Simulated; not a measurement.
# The cost of calculations on TiRu3

The system is a crystal of composition TiRu3. A relaxation of cell and atoms at the r²SCAN level (4 atoms, 6×6×6 k mesh) finished in 25 s, on 1 thread of a virtual AMD Turin (Zen 5).

Starting cell: 4 atoms, space group Fm-3m, edges of 4.431 Å, angles of 60°, 15.38 Å³ per atom. Relaxations of cell and atoms, computed with an electronic-structure code. Settings: a 6×6×6 k mesh; no spin polarisation.

| Method | Basis | Relaxed volume (Å³/atom) | Gap (eV) | Wall time | Hardware |
| --- | --- | --- | --- | --- | --- |
| PBE | PAW, 420 eV | 14.46 | none | 11 s | 1 thread, Arm Neoverse V2 |
| r²SCAN | PAW, 500 eV | 14.23 | none | 25 s | 1 thread, virtual AMD Turin (Zen 5) |

No ratio is drawn from the two times, since the runs differ in hardware and settings.

The r²SCAN run was launched with `dft run input.yaml --threads 1 --pin off --max-ram 3072MiB --backend cpu --events-out ev --progress --plain --runs-dir out`.

Each time is the wall time of a single run on a shared host, where other jobs can slow it. The program was a development build of December 2026, and later builds may differ in speed. Results belong to these settings; their convergence is not shown here.
